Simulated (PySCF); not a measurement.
# The cost of calculations on C5H9ClO2

C5H9ClO2 (SMILES C=C(Cl)COCCO) has 17 atoms, and is taken here as neutral and with spin multiplicity 1. An NMR calculation at the PBE0/pcSseg-1 level (188 basis functions) took 39 s in PySCF, on 1 thread of an Arm Neoverse V1. Every run below took under a minute.

Neighbour distances include: C–Cl 1.73 Å, C–O 1.40 to 1.41 Å, C–C 1.32 to 1.53 Å, O–H 0.97 Å. NMR calculations, run with PySCF 2.14.0 (with in-house routines). Settings: density fitting. Hardware for each run: 1 thread of an Arm Neoverse V1.
- PBE0 (pcSseg-1, 188 functions; also field gradients and fields on a grid): 39 s; mean C shielding 89.1 ppm, mean H shielding 27.66 ppm, HOMO–LUMO gap 7.45 eV
- mPW1PW91 (MINI, 53 functions): 5.5 s; mean C shielding 141.6 ppm, mean H shielding 27.29 ppm, HOMO–LUMO gap 6.56 eV

No ratio is drawn from the two times, since the runs differ in settings.

Times are wall-clock times, each measured once on a host shared with other jobs, which makes it rough. Results belong to these settings; their convergence is not shown here.
